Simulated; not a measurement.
What PBE and r²SCAN cost for SnF2

The system is a crystal of composition SnF2. A run at the r²SCAN level (3 atoms, 10×10×8 k mesh) needed 14 s, on 1 thread of an Arm Neoverse V1, building on an earlier run. Every run below took under a minute.

Cell: 3 atoms, space group P4/mmm, edges of 3.639, 3.639 and 4.512 Å, angles of 90°, 19.91 Å³ per atom. Single points, computed with an electronic-structure code. Settings: a 10×10×8 k mesh; no spin polarisation. Each one ran with 1 thread of an Arm Neoverse V1.

Method  Basis        Gap (eV)  Pressure (GPa)  Wall time  Notes
PBE     PAW, 420 eV  0.57      0.0             39 s       also forces, stress, bands on a path, DOS, Bader charges, populations and fields on a grid
PBEsol  PAW, 420 eV  0.48      −2.7            40 s       also forces, stress, bands on a path, DOS, Bader charges, populations and fields on a grid
r²SCAN  PAW, 500 eV  0.80      –               14 s       started from an earlier run; also analysis of states

No ratio to PBE is drawn for r²SCAN, since the runs differ in settings.

Starting cell: 6 atoms, space group P4/mmm, edges of 5.035 Å, angles of 112.9°, 112.9° and 102.8°, 16.21 Å³ per atom. Relaxation of cell and atoms, computed with an electronic-structure code. Settings: plane waves to 500 eV with PAW; a 6×6×6 k mesh; no spin polarisation. r²SCAN+rVV10 took 50 s on 2 threads of an Arm Neoverse V1. Result: relaxed volume 16.18 Å³/atom, gap 0.77 eV.

The r²SCAN run was launched with:
    dft run input.yaml --threads 1 --pin off --max-ram 2048MiB --backend cpu --events-out ev --progress --plain --runs-dir out

Each time is the wall time of a single run on a host shared with other jobs, which makes it rough. The times of the program are those of a development build of December 2026. Gaps are read on the k mesh, which can miss the band edges. Results belong to these settings; their convergence is not shown here.
